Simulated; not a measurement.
How long does CCSD(T) take for C3H7GaO?

C3H7GaO (SMILES C=CO[CH2][GaH2]) has 12 atoms, and is taken here as neutral and with spin multiplicity 1. A run at the CCSD(T)/def2-TZVPP level (270 basis functions) finished in 6.7 min, on 4 threads of an Arm Neoverse V1. Every run below took under ten minutes.

Neighbour distances include: Ga–C 1.98 Å, C–O 1.35 to 1.42 Å, C–C 1.33 Å, Ga–H 1.57 Å. Single points, run with an electronic-structure code. Each one ran with 4 threads of an Arm Neoverse V1.

Method     Basis                       Energy (hartree)  Correlation energy (hartree)  HOMO–LUMO gap (eV)  Dipole (D)  Wall time  Notes
LDA        def2-TZVPP (270 functions)  −2113.93696       –                             3.02                –           1.8 s
BLYP-D4    def2-TZVPP (270 functions)  −2118.63559       –                             2.99                –           3.2 s
B97M-V     def2-TZVPP (270 functions)  −2118.23351       –                             3.41                –           15 s
r²SCAN-D4  def2-TZVPP (270 functions)  −2118.49941       –                             3.61                0.71        7.5 s      also forces
HSE06-D4   def2-TZVPP (270 functions)  −2118.13314       –                             4.34                –           4.9 s
PBE0-D4    def2-TZVPP (270 functions)  −2118.14494       –                             5.11                –           4.4 s
ωB97X-V    def2-TZVPP (270 functions)  −2118.38301       –                             9.37                –           12 s
B2PLYP     def2-TZVPP (270 functions)  −2118.09331       –                             –                   –           8.5 s      13 frozen orbitals
MP2        def2-QZVPP (527 functions)  −2117.11385       −1.26292                      –                   –           39 s       13 frozen orbitals
RPA@PBE    def2-TZVPP (270 functions)  −2117.28783       −1.56075                      –                   –           11 s       13 frozen orbitals
CCSD(T)    def2-TZVPP (270 functions)  −2116.84045       −1.03909                      –                   –           6.7 min    13 frozen orbitals

On like hardware and at like settings, B2PLYP/def2-TZVPP took about 4.7 times as long as LDA/def2-TZVPP, RPA@PBE/def2-TZVPP about 6.1 times and CCSD(T)/def2-TZVPP about 220 times. No ratio to LDA/def2-TZVPP is drawn for r²SCAN-D4/def2-TZVPP or MP2/def2-QZVPP, since the runs differ in settings.

The CCSD(T)/def2-TZVPP run was launched with:
    dft run in.yaml --threads 4 --pin off --events-out ev --progress --plain --max-ram 10444MiB

Each time is the wall time of a single run on a host shared with other jobs, which makes it rough. The program was a development build of December 2026, and later builds may differ in speed. Unless noted, its times include a search for a lower state from other starts. Results belong to these settings; their convergence is not shown here.
